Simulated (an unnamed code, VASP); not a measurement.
# What r²SCAN cost for CaMgH4

The system is a crystal of composition CaMgH4. A relaxation of cell and atoms at the r²SCAN+rVV10 level (6 atoms, 6×6×6 k mesh) needed 17 min in VASP, with 1 MPI rank on an Intel Xeon (Emerald Rapids).

Starting cell: 6 atoms, space group Cmmm, edges of 4.683, 4.683 and 3.407 Å, angles of 90°, 90° and 94.5°, 12.41 Å³ per atom. Relaxation of cell and atoms, run with VASP 6.6.1. Settings: plane waves to 660 eV with PAW (Ca_sv, H, Mg); a 6×6×6 k mesh; no spin polarisation. r²SCAN+rVV10 took 17 min with 1 MPI rank on an Intel Xeon (Emerald Rapids). Result: relaxed volume 12.56 Å³/atom, gap 2.30 eV.

The time of r²SCAN+rVV10 includes a first relaxation with PBE, which took 2.2 min.

Starting cell: 6 atoms, space group P1, edges of 4.711, 4.674 and 3.402 Å, angles of 89.5°, 90.8° and 94.5°, 12.45 Å³ per atom. Relaxation of cell and atoms, computed with the unnamed code. Settings: plane waves to 420 eV with PAW; a 4×4×6 k mesh; no spin polarisation; PBEsol. Result: relaxed volume 10.87 Å³/atom, no gap.

Each step of the r²SCAN+rVV10 run was launched with `mpirun -np 1 vasp_std > vasp.out`.

Each time is the wall time of a single run on a shared host, where other jobs can slow it. The unnamed code was a development build of December 2026. Gaps are read on the k mesh, which can miss the band edges. Results belong to these settings; their convergence is not shown here.
